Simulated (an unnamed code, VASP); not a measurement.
# What r²SCAN cost for RuN

The system is a crystal of composition RuN. A relaxation of cell and atoms at the r²SCAN level (2 atoms, 16×16×16 k mesh) took 26 s in the unnamed code, on 1 thread of a virtual AMD Turin (Zen 5).

Starting cell: 2 atoms, space group Fm-3m, edges of 3.040 Å, angles of 60°, 9.93 Å³ per atom. Relaxation of cell and atoms, computed with the unnamed code. Further output: populations and fields on a grid. Settings: plane waves to 500 eV with PAW; a 16×16×16 k mesh; spin-polarised. r²SCAN took 26 s on 1 thread of a virtual AMD Turin (Zen 5). Result: relaxed volume 9.94 Å³/atom, no gap, net moment 1.26 μB.

Another cell: 2 atoms, space group Fm-3m, edges of 3.189 Å, angles of 60°, 11.46 Å³ per atom. Single point with populations, run with VASP 6.6.1. Settings: plane waves to 520 eV with PAW (N, Ru_pv); a 7×7×7 k mesh; spin-polarised; PBE+U (U = 5 eV on Ru). Result: no gap, pressure −2.8 GPa, net moment 3.13 μB.

The r²SCAN run was launched with `dft run input.yaml --threads 1 --pin off --max-ram 2560MiB --backend cpu --events-out ev --progress --plain --runs-dir out`.

Times are wall-clock times, each measured once on a host shared with other jobs, which makes it rough. The times of the unnamed code are those of a development build of December 2026. With spin, its times can include a search for a lower state. Some runs may not have reached the lowest state. Results belong to these settings; their convergence is not shown here.
